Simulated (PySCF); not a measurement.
# C13H18: results and run times by method

C13H18 (SMILES C=Cc1c(C)cccc1C(C)(C)C) has 31 atoms, and is taken here as neutral and with spin multiplicity 1. An NMR calculation at the PBE0/pcSseg-1 level (311 basis functions) needed 83 s in PySCF, on 2 threads of an Intel Xeon Platinum 8488C (Sapphire Rapids). Every run below took under five minutes.

Neighbour distances: C–C 1.33 to 1.54 Å, C–H 1.09 to 1.10 Å. NMR calculations, run with PySCF 2.14.0 (with in-house routines). Settings: pcSseg-1 (311 functions); density fitting. Hardware for each run: 2 threads of an Intel Xeon Platinum 8488C (Sapphire Rapids).

| Method | Mean C shielding (ppm) | Mean H shielding (ppm) | HOMO–LUMO gap (eV) | Wall time | Notes |
| --- | --- | --- | --- | --- | --- |
| KT2 | 91.3 | 27.93 | 4.67 | 78 s |  |
| PBE0 | 86.5 | 27.98 | 6.57 | 83 s | also field gradients and fields on a grid |

No ratio is drawn from the two times, since the runs differ in settings.

Each time is the wall time of a single run on a shared host, where other jobs can slow it. The results hold for the settings shown, and need not be converged.
